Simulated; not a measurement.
# CH6AlBO: results and run times by method

CH6AlBO (SMILES B[O][AlH][CH3]) has 10 atoms, and is taken here as neutral and with spin multiplicity 3, which need not be its ground state. A run at the r²SCAN-D4/def2-SVP level (90 basis functions) needed 3.9 s, on 2 threads of an Arm Neoverse V1.

Neighbour distances include: Al–O 1.67 Å, Al–C 1.99 Å, B–O 1.33 Å, Al–H 1.53 Å. Single point, run with an electronic-structure code. Settings: def2-SVP (90 functions); unrestricted; no search from other starts. r²SCAN-D4 took 3.9 s on 2 threads of an Arm Neoverse V1. Result: energy −383.81075 hartree.

Another geometry was used too. Neighbour distances include: Al–O 1.69 Å, Al–C 1.94 Å, B–O 1.33 Å, Al–H 1.58 Å. Single point, computed with an electronic-structure code. Settings: def2-TZVPP (219 functions); unrestricted. revPBE-D4 took 51 s on 2 threads of an Arm Neoverse V1. Result: energy −384.10367 hartree.

The r²SCAN-D4/def2-SVP run was launched with `dft run input.yaml --threads 2 --pin off --max-ram 4350MiB --events-out events.jsonl --progress --plain --runs-dir runs`.

Times are wall-clock times, each measured once on a host shared with other jobs, which makes it rough. The times of the program are those of a development build of December 2026. Unless noted, its times include a search for a lower state from other starts. The results hold for the settings shown, and need not be converged.
